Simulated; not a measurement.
# The cost of calculations on KCu2Se2

The system is a crystal of composition KCu2Se2. A relaxation of cell and atoms at the r²SCAN level (5 atoms, 12×12×12 k mesh) took 8.9 min, on 1 thread of an Arm Neoverse V1. Every run below took under ten minutes.

Starting cell: 5 atoms, space group I4/mmm, edges of 7.453 Å, angles of 149.4°, 149.4° and 43.8°, 21.40 Å³ per atom. Relaxations of cell and atoms, computed with an electronic-structure code. Settings: no spin polarisation. Each one ran with 1 thread of an Arm Neoverse V1.
- PBE (plane waves to 420 eV with PAW; 14×14×14 mesh): 5.8 min; relaxed volume 22.10 Å³/atom, no gap
- r²SCAN (plane waves to 500 eV with PAW; 12×12×12 mesh): 8.9 min; relaxed volume 21.42 Å³/atom, no gap

No ratio is drawn from the two times, since the runs differ in settings.

The r²SCAN run was launched with `dft run input.yaml --threads 1 --pin off --max-ram 2560MiB --backend cpu --events-out ev --progress --plain --runs-dir out`.

Each time is the wall time of a single run on a shared host, where other jobs can slow it. The program was a development build of December 2026, and later builds may differ in speed. The results hold for the settings shown, and need not be converged.
